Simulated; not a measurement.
# Sn6S6: results and run times by method

Sn6S6 has 12 atoms, and is taken here with a charge of +1 and with spin multiplicity 2. A run at the PBE0-D4/def2-SVP level (264 basis functions) needed 74 s, on 4 threads of an Arm Neoverse V2. Every run below took under five minutes.

Neighbour distances: Sn–Sn 3.34 Å, Sn–S 2.51 to 2.94 Å. Single points, run with an electronic-structure code. Settings: def2-SVP (264 functions); unrestricted; no search from other starts; core potential. Each one ran with 4 threads of an Arm Neoverse V2.

| Method | Energy (hartree) | Wall time | Notes |
| --- | --- | --- | --- |
| PBE-D4 | −3673.57066 | 29 s | started from an earlier run |
| PBE0-D4 | −3673.76660 | 74 s |  |

No cost ratio is given, since the runs differ in settings.

The PBE0-D4 run was launched with `dft run in.yaml --threads 4 --pin off --events-out ev --progress --plain --max-ram 6963MiB`.

Each time is the wall time of a single run on a shared host, where other jobs can slow it. The times of the program are those of a development build of December 2026. Results belong to these settings; their convergence is not shown here.
